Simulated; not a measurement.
# Al3SbN2: results and run times by method

The system is a crystal of composition Al3SbN2. A run at the r²SCAN level (6 atoms, 12×12×12 k mesh) finished in 18 s, on 4 threads of an AMD EPYC 7R43 (Zen 3).

Cell: 6 atoms, space group I-4m2, edges of 9.941 Å, angles of 162°, 162° and 25.5°, 15.58 Å³ per atom. Single points with forces, stress and bands on a path, computed with an electronic-structure code. Settings: a 12×12×12 k mesh; no spin polarisation. Each one ran with 4 threads of an AMD EPYC 7R43 (Zen 3).

| Method | Basis | Gap (eV) | Pressure (GPa) | Largest force (eV/Å) | Wall time |
| --- | --- | --- | --- | --- | --- |
| PBE | PAW, 420 eV | none | 2.4 | 0.039 | 9.8 s |
| r²SCAN | PAW, 500 eV | none | 0.0 | 0.195 | 18 s |

No ratio is drawn from the two times, since the runs differ in settings.

Starting cell: 6 atoms, space group I-4m2, edges of 9.994 Å, angles of 162°, 162° and 25.6°, 15.88 Å³ per atom. Relaxation of cell and atoms, computed with an electronic-structure code. Settings: plane waves to 500 eV with PAW; a 10×10×10 k mesh; no spin polarisation. r²SCAN took 53 s on 4 threads of an AMD EPYC 7R43 (Zen 3). Result: relaxed volume 15.58 Å³/atom, no gap.

The r²SCAN (single point) run was launched with `dft run input.yaml --threads 4 --pin off --max-ram 6451MiB --backend cpu --events-out ev --progress --plain --runs-dir out`.

Times are wall-clock times, each measured once on a host shared with other jobs, which makes it rough. The program was a development build of December 2026, and later builds may differ in speed. Results belong to these settings; their convergence is not shown here.
